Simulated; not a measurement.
# Timings for AlNO2: r²SCAN, CCSD(T) and more

AlNO2 (SMILES O=N[O][Al]) has 4 atoms, and is taken here as neutral and with spin multiplicity 1. A run at the CCSD(T)/def2-TZVPP level (135 basis functions) finished in 49 s, on 1 thread of an AMD EPYC (Zen 3).

Neighbour distances: Al–O 1.78 Å, N–O 1.18 to 1.44 Å. Single points, computed with an electronic-structure code. Each run used 1 thread of an AMD EPYC (Zen 3).
- PBE0 (def2-TZVPD, 160 functions; also forces): 8.7 s; energy −447.32635 hartree, HOMO–LUMO gap 4.75 eV, dipole 2.12 D
- CCSD(T) (def2-TZVPP, 135 functions; 8 frozen orbitals): 49 s; energy −446.86839 hartree, correlation energy −0.76324 hartree

No cost ratio is given, since the runs differ in settings.

Another geometry was used too. Neighbour distances: Al–O 1.68 Å, N–O 1.19 to 1.37 Å. Single point, run with an electronic-structure code. Settings: def2-SVP (60 functions); no search from other starts. r²SCAN-D4 took 3.6 s on 1 thread of an AMD EPYC (Zen 3). Result: energy −447.19335 hartree.

The CCSD(T)/def2-TZVPP run was launched with `dft run input.yaml --threads 1 --pin off --max-ram 2610MiB --events-out events.jsonl --progress --plain --runs-dir runs`.

Each time is the wall time of a single run on a shared host, where other jobs can slow it. The times of the program are those of a development build of December 2026. Unless noted, its times include a search for a lower state from other starts. Results belong to these settings; their convergence is not shown here.
